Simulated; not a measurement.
# B15N16H at 3 levels of theory: results, times and hardware

The system is a supercell of composition B15N16H with a charge of −1 per cell. A run at the r²SCAN level (32 atoms, 1×1×1 shifted k mesh) needed 15 s, on one NVIDIA H100 GPU and 2 threads of an AMD EPYC 7R13 (Zen 3). Every run below took under a minute.

Cell: 32 atoms, edges of 6.277 Å, angles of 109.5°, 5.95 Å³ per atom. Single points with forces, computed with an electronic-structure code. Settings: a 1×1×1 shifted k mesh; spin-polarised; total moment held. Each run used one NVIDIA H100 GPU and 2 threads of an AMD EPYC 7R13 (Zen 3).
- LDA (plane waves to 420 eV with PAW (an earlier set)): 8.5 s; gap 0.01 eV, largest force 0.514 eV/Å, net moment 1.00 μB
- PBE (plane waves to 550 eV with PAW (an earlier set)): 20 s; gap 0.02 eV, largest force 0.070 eV/Å, net moment 1.00 μB
- r²SCAN (plane waves to 500 eV with PAW (an earlier set)): 15 s; gap 0.04 eV, largest force 0.392 eV/Å, net moment 1.00 μB

No ratio to PBE is drawn for r²SCAN, since the runs differ in settings.

Times are wall-clock times, each measured once on a host shared with other jobs, which makes it rough. Other jobs may have used the GPU too. The times of the program are those of a development build of December 2026. With spin, its times can include a search for a lower state. Gaps lie between the cell's highest filled and lowest empty level on the k mesh. The 1×1×1 mesh is coarse, and a denser one would cost more. Results belong to these settings; their convergence is not shown here.
